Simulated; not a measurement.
How long does CCSD(T) take for C8H16?

C8H16 has 24 atoms, and is taken here with a charge of +1 and with spin multiplicity 2. A run at the CCSD(T)/def2-TZVPP level (472 basis functions) needed 6.3 min, on one NVIDIA H100 GPU and 4 threads of an AMD EPYC 7R13 (Zen 3). Every run below took under ten minutes.

Neighbour distances: C–C 1.52 to 1.54 Å, C–H 1.09 to 1.10 Å. Single points, run with an electronic-structure code. Settings: unrestricted. Hardware for each run: one NVIDIA H100 GPU and 4 threads of an AMD EPYC 7R13 (Zen 3).

Method     Basis                       Energy (hartree)  Correlation energy (hartree)  Wall time  Notes
PBE-D4     def2-TZVPP (472 functions)  −313.83700        –                             12 s
r²SCAN-D4  def2-TZVPP (472 functions)  −314.07115        –                             13 s
B3LYP-D4   def2-TZVPP (472 functions)  −314.29658        –                             13 s
PBE0-D4    def2-TZVPP (472 functions)  −313.88251        –                             10 s
ωB97M-V    def2-TZVPP (472 functions)  −314.06529        –                             19 s
B2PLYP     def2-TZVPP (472 functions)  −313.93862        –                             18 s       8 frozen orbitals
MP2        def2-QZVPP (936 functions)  −313.48752        −1.45410                      31 s       8 frozen orbitals
CCSD(T)    def2-TZVPP (472 functions)  −313.53992        −1.52110                      6.3 min    8 frozen orbitals

No ratio to PBE-D4/def2-TZVPP is drawn for the higher levels, because of different settings or searches for a lower state.

The CCSD(T)/def2-TZVPP run was launched with:
    dft run in.yaml --threads 4 --pin off --events-out ev --progress --plain --max-ram 66560MiB --backend cuda --devices 0, --max-vram 37GiB

Times are wall-clock times, each measured once on a shared host, where other jobs can slow it. Other jobs may have used the GPU too. The program was a development build of December 2026, and later builds may differ in speed. Unless noted, its times include a search for a lower state from other starts. Results belong to these settings; their convergence is not shown here.
